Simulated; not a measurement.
# How long does CCSD(T) take for C3H10NPSi2?

C3H10NPSi2 (SMILES CC#C[SiH](N)P[SiH3]) has 17 atoms, and is taken here as neutral and with spin multiplicity 1. A run at the CCSD(T)/def2-SVP level (160 basis functions) took 38 s, on 4 threads of an Arm Neoverse V1. Every run below took under a minute.

Neighbour distances include: Si–P 2.26 Å, Si–N 1.73 Å, Si–C 1.84 Å, C–C 1.22 to 1.45 Å. Single points, computed with an electronic-structure code. Each run used 4 threads of an Arm Neoverse V1.
- MP2 (def2-TZVPP, 390 functions; 19 frozen orbitals): 15 s; energy −1093.67945 hartree, correlation energy −1.09326 hartree
- CCSD(T) (def2-SVP, 160 functions; 19 frozen orbitals): 38 s; energy −1093.05730 hartree, correlation energy −0.99609 hartree

No cost ratio is given, since the runs differ in settings.

Another geometry was used too. Neighbour distances include: Si–P 2.22 to 2.25 Å, Si–N 1.72 Å, Si–C 1.85 Å, C–C 1.21 to 1.45 Å. Single point, run with an electronic-structure code. Settings: def2-SVP (160 functions); no search from other starts. r²SCAN-D4 took 2.5 s on 4 threads of an Arm Neoverse V1. Result: energy −1094.81484 hartree.

The CCSD(T)/def2-SVP run was launched with `dft run input.yaml --threads 4 --pin off --max-ram 7830MiB --events-out events.jsonl --progress --plain --runs-dir runs`.

Times are wall-clock times, each measured once on a host shared with other jobs, which makes it rough. The times of the program are those of a development build of December 2026. Unless noted, its times include a search for a lower state from other starts. Results belong to these settings; their convergence is not shown here.
